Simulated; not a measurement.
# What PBE and PBE0 cost for LiSn2

LiSn2 has 3 atoms, and is taken here with a charge of −1 and with spin multiplicity 3, which need not be its ground state. A run at the PBE0-D4/def2-TZVPD level (129 basis functions) needed 11 s, on 4 threads of an Arm Neoverse V1. Every run below took under a minute.

Neighbour distances: Sn–Sn 2.62 Å, Li–Sn 2.83 Å. Single points, run with an electronic-structure code. Settings: def2-TZVPD (129 functions); unrestricted; no search from other starts; core potential. Each one ran with 4 threads of an Arm Neoverse V1.

| Method | Energy (hartree) | Wall time | Notes |
| --- | --- | --- | --- |
| PBE-D4 | −436.15829 | 4.5 s | started from an earlier run |
| r²SCAN-D4 | −436.33458 | 14 s | started from an earlier run |
| PBE0-D4 | −436.17140 | 11 s |  |

No ratio to PBE-D4 is drawn for r²SCAN-D4 or PBE0-D4, because of different settings or a start from an earlier run. The highest filled level lies above zero in at least one run, where the extra charge is then held only by the finite basis.

The PBE0-D4 run was launched with `dft run in.yaml --threads 4 --pin off --events-out ev --progress --plain --max-ram 3916MiB`.

Times are wall-clock times, each measured once on a shared host, where other jobs can slow it. The times of the program are those of a development build of December 2026. The results hold for the settings shown, and need not be converged.
